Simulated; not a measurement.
# Timings for C4H7Al: PBE, CCSD(T) and more

C4H7Al (SMILES C=C[C](=C)[AlH2]) has 12 atoms, and is taken here as neutral and with spin multiplicity 1. A run at the CCSD(T)/def2-TZVPP level (264 basis functions) needed 75 s, on 4 threads of an Intel Xeon Platinum 8375C (Ice Lake). Every run below took under five minutes.

Neighbour distances: Al–C 1.95 Å, C–C 1.33 to 1.46 Å, Al–H 1.59 Å, C–H 1.08 to 1.09 Å. Single points, run with an electronic-structure code. Each run used 4 threads of an Intel Xeon Platinum 8375C (Ice Lake).

| Method | Basis | Energy (hartree) | Correlation energy (hartree) | HOMO–LUMO gap (eV) | Dipole (D) | Wall time | Notes |
| --- | --- | --- | --- | --- | --- | --- | --- |
| PBE-D4 | def2-TZVPP (264 functions) | −398.71905 | – | 3.56 | 0.75 | 2.8 s | also forces |
| r²SCAN-D4 | def2-TZVPP (264 functions) | −398.94240 | – | 3.94 | 0.75 | 3.9 s | also forces |
| B3LYP-D4 | def2-TZVPP (264 functions) | −399.11849 | – | 4.90 | 0.70 | 4.2 s | also forces |
| PBE0-D4 | def2-TZVPP (264 functions) | −398.76157 | – | 5.33 | – | 2.4 s |  |
| ωB97X-V | def2-TZVPP (264 functions) | −398.98010 | – | 9.42 | – | 7.0 s |  |
| B2PLYP | def2-TZVPP (264 functions) | −398.80547 | – | – | – | 6.0 s | 9 frozen orbitals |
| MP2 | def2-QZVPP (508 functions) | −398.25961 | −0.77040 | – | – | 20 s | 9 frozen orbitals |
| CCSD(T) | def2-TZVPP (264 functions) | −398.28159 | −0.80638 | – | – | 75 s | 9 frozen orbitals |

At the same numerical settings on the same kind of machine, r²SCAN-D4/def2-TZVPP took about 1.4 times as long as PBE-D4/def2-TZVPP, and B3LYP-D4/def2-TZVPP about 1.5 times. No ratio to PBE-D4/def2-TZVPP is drawn for the other higher levels, since the runs differ in settings.

The CCSD(T)/def2-TZVPP run was launched with `dft run in.yaml --threads 4 --pin off --events-out ev --progress --plain --max-ram 10444MiB`.

Each time is the wall time of a single run on a shared host, where other jobs can slow it. The times of the program are those of a development build of December 2026. Unless noted, its times include a search for a lower state from other starts. Results belong to these settings; their convergence is not shown here.
